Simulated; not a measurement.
# Timings for SiPN2H9: PBE, CCSD(T) and more

SiPN2H9 has 13 atoms, and is taken here as neutral and with spin multiplicity 1. A run at the CCSD(T)/def2-TZVPP level (272 basis functions) finished in 85 s, on 8 threads of an Arm Neoverse V2.

Neighbour distances include: Si–P 2.27 Å, Si–N 1.73 Å, P–H 1.42 Å, Si–H 1.48 Å. No bond of normal length joins SiPNH6 and NH3, which come within 2.94 Å. The geometry need not be a minimum. Single points, run with an electronic-structure code. Each one ran with 8 threads of an Arm Neoverse V2.

| Method | Basis | Energy (hartree) | Correlation energy (hartree) | HOMO–LUMO gap (eV) | Wall time | Notes |
| --- | --- | --- | --- | --- | --- | --- |
| LDA | def2-TZVPP (272 functions) | −742.46808 | – | – | 0.80 s |  |
| PBE-D4 | def2-TZVPP (272 functions) | −745.41535 | – | – | 1.2 s |  |
| B97M-V | def2-TZVPP (272 functions) | −745.68468 | – | – | 5.5 s |  |
| r²SCAN-D4 | def2-TZVPP (272 functions) | −745.74691 | – | – | 2.4 s |  |
| HF | STO-3G (37 functions) | −735.21173 | – | – | 0.10 s |  |
| B3LYP-D4 | def2-TZVPP (272 functions) | −745.93040 | – | – | 1.4 s |  |
| PBE0-D4 | def2-TZVPP (272 functions) | −745.48560 | – | 7.19 | 1.8 s |  |
| ωB97M-V | def2-TZVPP (272 functions) | −745.75578 | – | – | 4.6 s |  |
| PBE-QIDH | def2-TZVPP (272 functions) | −745.29413 | – | – | 3.2 s | 12 frozen orbitals |
| MP2 | def2-QZVPP (524 functions) | −744.73364 | −0.79773 | – | 13 s | 12 frozen orbitals |
| RPA@PBE | def2-TZVPP (272 functions) | −745.14505 | −1.28640 | – | 3.6 s | 12 frozen orbitals |
| CCSD(T) | def2-TZVPP (272 functions) | −744.74266 | −0.83165 | – | 85 s | 12 frozen orbitals |

At the same numerical settings on the same kind of machine, PBE-QIDH/def2-TZVPP took about 2.6 times as long as PBE-D4/def2-TZVPP, RPA@PBE/def2-TZVPP about 3.0 times and CCSD(T)/def2-TZVPP about 71 times. No ratio to PBE-D4/def2-TZVPP is drawn for MP2/def2-QZVPP, since the runs differ in settings.

The CCSD(T)/def2-TZVPP run was launched with `dft run in.yaml --threads 8 --pin off --events-out ev --progress --plain --max-ram 19148MiB`.

Times are wall-clock times, each measured once on a host shared with other jobs, which makes it rough. The times of the program are those of a development build of December 2026. Unless noted, its times include a search for a lower state from other starts. Results belong to these settings; their convergence is not shown here.
